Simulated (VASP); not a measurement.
Na4Cl: results and run times by method

The system is a crystal of composition Na4Cl. A run at the r²SCAN level (5 atoms, 8×8×8 k mesh) finished in 7.4 min in VASP, with 1 MPI rank on an Intel Xeon. Every run below took under ten minutes.

Cell: 5 atoms, space group Pm-3m, edges of 5.628 Å, angles of 90°, 35.65 Å³ per atom. Single points, run with VASP 6.6.1. Settings: an 8×8×8 k mesh; no spin polarisation. Each run used 1 MPI rank on an Intel Xeon.

Method  Basis                    Gap (eV)  Pressure (GPa)  Wall time  Notes
PBE     PAW (Cl, Na_pv), 500 eV  none      0.0             88 s
r²SCAN  PAW (Cl, Na_pv), 520 eV  none      −0.2            7.4 min    also fields on a grid

No cost ratio is given, since the runs differ in settings. The time of r²SCAN includes a first step with PBE, which took 1.7 min.

Each step of the r²SCAN run was launched with:
    mpirun -np 1 vasp_std > vasp.out

Times are wall-clock times, each measured once on a shared host, where other jobs can slow it. Results belong to these settings; their convergence is not shown here.
